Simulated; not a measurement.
# How long does CCSD(T) take for C2H5Al2?

C2H5Al2 has 9 atoms, and is taken here as neutral and with spin multiplicity 2. A run at the CCSD(T)/def2-SVP level (89 basis functions) took 7.5 s, on 2 threads of an Arm Neoverse V2. Every run below took under ten seconds.

Neighbour distances: Al–Al 2.65 Å, Al–C 1.97 to 2.00 Å, Al–H 1.59 Å, C–H 1.10 to 1.11 Å. Single points, run with an electronic-structure code. Settings: unrestricted. Each one ran with 2 threads of an Arm Neoverse V2.

| Method | Basis | Energy (hartree) | Correlation energy (hartree) | Dipole (D) | Wall time | Notes |
| --- | --- | --- | --- | --- | --- | --- |
| PBE0 | def2-TZVPD (205 functions) | −563.74491 | – | 0.48 | 9.6 s | also forces |
| MP2 | def2-TZVPP (216 functions) | −562.95603 | −0.48001 | – | 4.8 s | 12 frozen orbitals |
| CCSD(T) | def2-SVP (89 functions) | −562.66617 | −0.44582 | – | 7.5 s | 12 frozen orbitals |

No ratio to PBE0/def2-TZVPD is drawn for MP2/def2-TZVPP or CCSD(T)/def2-SVP, since the runs differ in settings.

Another geometry was used too. Neighbour distances: Al–Al 2.66 Å, Al–C 2.02 to 2.05 Å, Al–H 1.56 Å, C–H 1.10 Å. Single point, computed with an electronic-structure code. Settings: def2-SVP (89 functions); unrestricted; no search from other starts. r²SCAN-D4 took 2.9 s on 2 threads of an Arm Neoverse V2. Result: energy −563.70937 hartree.

The CCSD(T)/def2-SVP run was launched with `dft run input.yaml --threads 2 --pin off --max-ram 4350MiB --events-out events.jsonl --progress --plain --runs-dir runs`.

Each time is the wall time of a single run on a shared host, where other jobs can slow it. The program was a development build of December 2026, and later builds may differ in speed. Unless noted, its times include a search for a lower state from other starts. Results belong to these settings; their convergence is not shown here.
